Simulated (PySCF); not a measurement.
Timings for C3H5Si: PW91 and PBE0

C3H5Si (SMILES [C-]#CC[SiH3]) has 9 atoms, and is taken here with a charge of −1 and with spin multiplicity 1. An NMR calculation at the PBE0/pcSseg-1 level (100 basis functions) took 8.1 s in PySCF, on 1 thread of an Arm Neoverse V1.

Neighbour distances: Si–C 1.88 Å, C–C 1.23 to 1.50 Å, Si–H 1.47 to 1.50 Å, C–H 1.11 Å. NMR calculations with field gradients, computed with PySCF 2.14.0 (with in-house routines). Settings: density fitting. Each one ran with 1 thread of an Arm Neoverse V1.

Method  Basis                     Mean C shielding (ppm)  Mean H shielding (ppm)  HOMO–LUMO gap (eV)  Wall time  Notes
PW91    IGLO-II (131 functions)   96.7                    28.41                   3.27                12 s       also a triplet excitation
PBE0    pcSseg-1 (100 functions)  98.4                    28.51                   5.20                8.1 s      also fields on a grid

No ratio is drawn from the two times, since the runs differ in settings.

Each time is the wall time of a single run on a shared host, where other jobs can slow it. Results belong to these settings; their convergence is not shown here.
